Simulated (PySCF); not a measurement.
# C4H5NS at 2 levels of theory: results, times and hardware

C4H5NS (SMILES CSC=CC#N) has 11 atoms, and is taken here as neutral and with spin multiplicity 1. A TDDFT calculation at the PBE0/def2-SVPD level (167 basis functions) needed 16 s in PySCF, on 1 thread of an Arm Neoverse V2. Every run below took under a minute.

Neighbour distances: C–S 1.73 to 1.82 Å, C–N 1.15 Å, C–C 1.34 to 1.40 Å, C–H 1.08 to 1.09 Å. TDDFT calculations with polarisability and fields on a grid, computed with PySCF 2.14.0 (with in-house routines). Settings: def2-SVPD (167 functions); density fitting. Each run used 1 thread of an Arm Neoverse V2.

| Method | Lowest singlet excitation (eV) | HOMO–LUMO gap (eV) | Wall time | Notes |
| --- | --- | --- | --- | --- |
| PBE0 | 5.11 | 5.53 | 16 s | 6 singlets and 2 triplets |
| X3LYP | 5.04 | 5.27 | 16 s | 1 singlet |

No ratio is drawn from the two times, since the runs differ in settings.

Each time is the wall time of a single run on a shared host, where other jobs can slow it. Results belong to these settings; their convergence is not shown here.
